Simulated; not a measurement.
The cost of calculations on C5H8O3

C5H8O3 (SMILES O=COCC1CCO1) has 16 atoms, and is taken here as neutral and with spin multiplicity 1. A run at the r²SCAN-D4/def2-SVP level (152 basis functions) needed 2.1 s, on 4 threads of an Arm Neoverse V1.

Neighbour distances: C–O 1.19 to 1.43 Å, C–C 1.53 Å, C–H 1.09 to 1.10 Å. Single points, run with an electronic-structure code. Hardware for each run: 4 threads of an Arm Neoverse V1.

Method     Basis                     Energy (hartree)  Wall time  Notes
r²SCAN-D4  def2-SVP (152 functions)  −420.43458        2.1 s      no search from other starts
HF         STO-3G (48 functions)     −413.18487        0.22 s

No cost ratio is given, since the runs differ in settings.

The r²SCAN-D4/def2-SVP run was launched with:
    dft run input.yaml --threads 4 --pin off --max-ram 7830MiB --events-out events.jsonl --progress --plain --runs-dir runs

Times are wall-clock times, each measured once on a shared host, where other jobs can slow it. The times of the program are those of a development build of December 2026. Unless noted, its times include a search for a lower state from other starts. Results belong to these settings; their convergence is not shown here.
